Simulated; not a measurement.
# Timings for Ti2SnC3: PBEsol and r²SCAN

The system is a crystal of composition Ti2SnC3. A relaxation of cell and atoms at the r²SCAN level (6 atoms, 12×12×12 k mesh) took 10 min, on 1 thread of an Intel Xeon Platinum 8259CL (Cascade Lake).

Starting cell: 6 atoms, space group Immm, edges of 3.160, 4.469 and 5.474 Å, angles of 114.1°, 106.8° and 90°, 11.16 Å³ per atom. Relaxation of cell and atoms, run with an electronic-structure code. Settings: plane waves to 500 eV with PAW; a 12×12×12 k mesh; no spin polarisation. r²SCAN took 10 min on 1 thread of an Intel Xeon Platinum 8259CL (Cascade Lake). Result: relaxed volume 11.21 Å³/atom, no gap.

Starting cell: 6 atoms, space group Immm, edges of 3.142, 4.444 and 5.442 Å, angles of 114.1°, 106.8° and 90°, 10.97 Å³ per atom. Relaxation of cell and atoms, run with an electronic-structure code. Settings: plane waves to 420 eV with PAW; a 12×12×12 k mesh; no spin polarisation. PBEsol took 1.8 min on 1 thread of an Intel Xeon 6975P-C (Granite Rapids). Result: relaxed volume 11.02 Å³/atom, no gap.

The r²SCAN run was launched with `dft run input.yaml --threads 1 --pin off --max-ram 2560MiB --backend cpu --events-out ev --progress --plain --runs-dir out`.

Times are wall-clock times, each measured once on a shared host, where other jobs can slow it. The program was a development build of December 2026, and later builds may differ in speed. The results hold for the settings shown, and need not be converged.
